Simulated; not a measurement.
# What PBE and PBE0 cost for Si3F2

Si3F2 has 5 atoms, and is taken here as neutral and with spin multiplicity 1. A run at the PBE0-D4/def2-TZVP level (173 basis functions) finished in 1.9 s, on 4 threads of an Arm Neoverse V1. Every run below took under ten seconds.

Neighbour distances: Si–Si 2.23 to 2.27 Å, Si–F 1.60 Å. Single points, run with an electronic-structure code. Settings: def2-TZVP (173 functions); no search from other starts. Each one ran with 4 threads of an Arm Neoverse V1.
- PBE-D4 (started from an earlier run): 1.2 s; energy −1067.70212 hartree, HOMO–LUMO gap 2.04 eV
- r²SCAN-D4 (started from an earlier run): 2.7 s; energy −1068.15395 hartree, HOMO–LUMO gap 2.37 eV
- PBE0-D4: 1.9 s; energy −1067.76481 hartree, HOMO–LUMO gap 3.82 eV

No ratio to PBE-D4 is drawn for r²SCAN-D4 or PBE0-D4, because of different settings or a start from an earlier run.

The PBE0-D4 run was launched with `dft run in.yaml --threads 4 --pin off --events-out ev --progress --plain --max-ram 4787MiB`.

Each time is the wall time of a single run on a host shared with other jobs, which makes it rough. The times of the program are those of a development build of December 2026. The results hold for the settings shown, and need not be converged.
